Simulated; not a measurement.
# How long does CCSD(T) take for CH5BrHfO2?

CH5BrHfO2 has 10 atoms, and is taken here with a charge of +1 and with spin multiplicity 2. A run at the CCSD(T)/def2-TZVPP level (267 basis functions) took 44 s, on one NVIDIA H100 GPU and 2 threads of an AMD EPYC 7R13 (Zen 3). Every run below took under five minutes.

Neighbour distances include: Hf–Br 2.53 Å, Hf–O 1.91 Å, Hf–C 2.21 Å, O–H 0.95 Å. Single points, computed with an electronic-structure code. Settings: unrestricted; core potential.

| Method | Basis | Energy (hartree) | Correlation energy (hartree) | Wall time | Hardware | Notes |
| --- | --- | --- | --- | --- | --- | --- |
| PBE-D4 | def2-TZVPP (267 functions) | −2813.13390 | – | 62 s | 2 threads, AMD EPYC 7R13 (Zen 3) |  |
| r²SCAN-D4 | def2-TZVPP (267 functions) | −2813.62212 | – | 89 s | 2 threads, AMD EPYC 7R13 (Zen 3) |  |
| B3LYP-D4 | def2-TZVPP (267 functions) | −2813.76340 | – | 72 s | 2 threads, AMD EPYC 7R13 (Zen 3) |  |
| PBE0-D4 | def2-TZVPP (267 functions) | −2813.18188 | – | 72 s | 2 threads, AMD EPYC 7R13 (Zen 3) |  |
| ωB97M-V | def2-TZVPP (267 functions) | −2813.39896 | – | 1.7 min | 2 threads, AMD EPYC 7R13 (Zen 3) |  |
| B2PLYP | def2-TZVPP (267 functions) | −2813.07949 | – | 80 s | 2 threads, AMD EPYC 7R13 (Zen 3) | 12 frozen orbitals |
| MP2 | def2-QZVPP (491 functions) | −2812.09821 | −1.63484 | 17 s | 1 × NVIDIA H100 + 2 threads, AMD EPYC 7R13 (Zen 3) | 12 frozen orbitals |
| CCSD(T) | def2-TZVPP (267 functions) | −2811.69150 | −1.28732 | 44 s | 1 × NVIDIA H100 + 2 threads, AMD EPYC 7R13 (Zen 3) | 12 frozen orbitals |

No ratio to PBE-D4/def2-TZVPP is drawn for the higher levels, because of different hardware or settings or searches for a lower state.

The CCSD(T)/def2-TZVPP run was launched with `dft run in.yaml --threads 2 --pin off --events-out ev --progress --plain --max-ram 22528MiB --backend cuda --devices 0, --max-vram 18GiB`.

Each time is the wall time of a single run on a host shared with other jobs, which makes it rough. Other jobs may have used the GPU too. The times of the program are those of a development build of December 2026. Unless noted, its times include a search for a lower state from other starts. Results belong to these settings; their convergence is not shown here.
